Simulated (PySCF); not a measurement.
# Timings for C6H10O2S2: WP04 and B3LYP

C6H10O2S2 (SMILES CC(=O)OC1SCCCS1) has 20 atoms, and is taken here as neutral and with spin multiplicity 1. A run at the B3LYP/def2-SVP level (198 basis functions) finished in 21 s in PySCF, on 1 thread of an Intel Xeon Platinum 8488C (Sapphire Rapids). Every run below took under a minute.

Neighbour distances: C–S 1.82 to 1.83 Å, C–O 1.20 to 1.40 Å, C–C 1.50 to 1.52 Å, C–H 1.09 Å. NMR calculation, computed with PySCF 2.14.0 (with in-house routines). Settings: 6-31G* (168 functions); density fitting. WP04 took 36 s on 1 thread of an Intel Xeon Platinum 8488C (Sapphire Rapids). Result: mean C shielding 127.3 ppm, mean H shielding 29.78 ppm, HOMO–LUMO gap 5.20 eV.

The geometry is the same as above. Single point, run with PySCF 2.14.0 (with in-house routines). Settings: def2-SVP (198 functions); density fitting. B3LYP took 21 s on 1 thread of an Intel Xeon Platinum 8488C (Sapphire Rapids). Result: energy −1180.99393 hartree, HOMO–LUMO gap 5.83 eV, dipole 3.82 D.

Times are wall-clock times, each measured once on a shared host, where other jobs can slow it. The results hold for the settings shown, and need not be converged.
